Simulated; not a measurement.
# The cost of calculations on Mg33O31

The system is a supercell of composition Mg33O31. A run at the HSE06 level (64 atoms, 1×1×1 shifted k mesh) needed 16 s, on one NVIDIA GB300 GPU and 8 threads of an Arm Neoverse V2. Every run below took under a minute.

Cell: 64 atoms, edges of 8.429 Å, angles of 90°, 9.36 Å³ per atom. Single points with forces, populations and analysis of states, run with an electronic-structure code. Settings: a 1×1×1 shifted k mesh; no spin polarisation; symmetry off.
- LDA (plane waves to 420 eV with PAW): 2.9 s on one NVIDIA H100 GPU and 2 threads of an AMD EPYC 7R13 (Zen 3); gap 0.66 eV, largest force 0.134 eV/Å
- PBE (plane waves to 420 eV with PAW): 3.0 s on one NVIDIA H100 GPU and 2 threads of an AMD EPYC 7R13 (Zen 3); gap 0.69 eV, largest force 0.138 eV/Å
- r²SCAN (plane waves to 500 eV with PAW): 5.1 s on one NVIDIA H100 GPU and 2 threads of an AMD EPYC 7R13 (Zen 3); gap 0.82 eV, largest force 0.236 eV/Å
- HSE06 (plane waves to 420 eV with PAW): 16 s on one NVIDIA GB300 GPU and 8 threads of an Arm Neoverse V2; gap 1.35 eV, largest force 0.287 eV/Å
- PBE0 (plane waves to 420 eV with PAW): 24 s on one NVIDIA H100 GPU and 2 threads of an AMD EPYC 7R13 (Zen 3); gap 2.08 eV, largest force 0.307 eV/Å

No ratio to PBE is drawn for r²SCAN, HSE06 or PBE0, because of different hardware or settings or a GPU on a shared host. From PBE to HSE06 the gap goes from 0.69 to 1.35 eV.

The HSE06 run was launched with `dft run in.yaml --threads 8 --pin off --max-ram 118750MiB --runs-dir r --events-out ev --progress --plain --backend cuda --devices 0,`.

Times are wall-clock times, each measured once on a host shared with other jobs, which makes it rough. Other jobs may have used the GPU too. The program was a development build of December 2026, and later builds may differ in speed. Gaps lie between the cell's highest filled and lowest empty level on the k mesh. The 1×1×1 mesh is coarse, and a denser one would cost more. The results hold for the settings shown, and need not be converged.
